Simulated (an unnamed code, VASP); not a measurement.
# The cost of calculations on LiBH4

The system is a periodic cell of composition LiBH4. A relaxation of cell and atoms at the r²SCAN level (24 atoms, 4×6×4 k mesh) took 1.9 min in the unnamed code, on 8 threads of an Intel Xeon at 2.5 GHz (Skylake/Cascade Lake).

Starting cell: 24 atoms, space group Pnma, edges of 6.951, 4.338 and 6.620 Å, angles of 90°, 8.32 Å³ per atom. Relaxations of cell and atoms, computed with the unnamed code. Settings: a 4×6×4 k mesh; no spin polarisation.

| Method | Basis | Relaxed volume (Å³/atom) | Gap (eV) | Wall time | Hardware | Notes |
| --- | --- | --- | --- | --- | --- | --- |
| LDA | PAW, 420 eV | 7.68 | 6.33 | 26 s | 8 threads, Arm Neoverse V2 | also fields on a grid |
| PBEsol | PAW, 420 eV | 8.37 | 6.71 | 14 s | 8 threads, AMD EPYC 9R14 (Zen 4) |  |
| r²SCAN | PAW, 500 eV | 8.56 | 7.62 | 1.9 min | 8 threads, Intel Xeon at 2.5 GHz (Skylake/Cascade Lake) | also fields on a grid |

No ratio to LDA is drawn for r²SCAN, since the runs differ in hardware and settings.

The cell is the same as at the start above. Single points with forces and stress, computed with VASP 6.6.1. Settings: no spin polarisation.

| Method | Basis | k mesh | Gap (eV) | Pressure (GPa) | Largest force (eV/Å) | Hardware | Notes |
| --- | --- | --- | --- | --- | --- | --- | --- |
| PBEsol | PAW (B, H, Li_sv), 750 eV | 4×4×4 | 6.71 | 1.1 | 0.267 | 1 MPI rank, AMD EPYC (Zen 5) | also fields on a grid |
| r²SCAN | PAW (B, H, Li_sv), 830 eV | 4×4×4 | 7.50 | 0.4 | 0.053 | 1 MPI rank, Intel Xeon (Emerald Rapids) | also fields on a grid |
| r²SCAN | PAW (B, H, Li_sv), 720 eV | 4×7×4 | 7.50 | 0.4 | 0.044 | 1 × NVIDIA H100 + 1 MPI rank, AMD EPYC 7R13 (Zen 3) | also field gradients |

The r²SCAN (unnamed code) run was launched with `dft run input.yaml --threads 8 --pin off --max-ram 22528MiB --backend cpu --events-out ev --progress --plain --runs-dir out`.

Each time is the wall time of a single run on a host shared with other jobs, which makes it rough. The unnamed code was a development build of December 2026, and later builds may differ in speed. Gaps are read on the k mesh, which can miss the band edges. The results hold for the settings shown, and need not be converged.
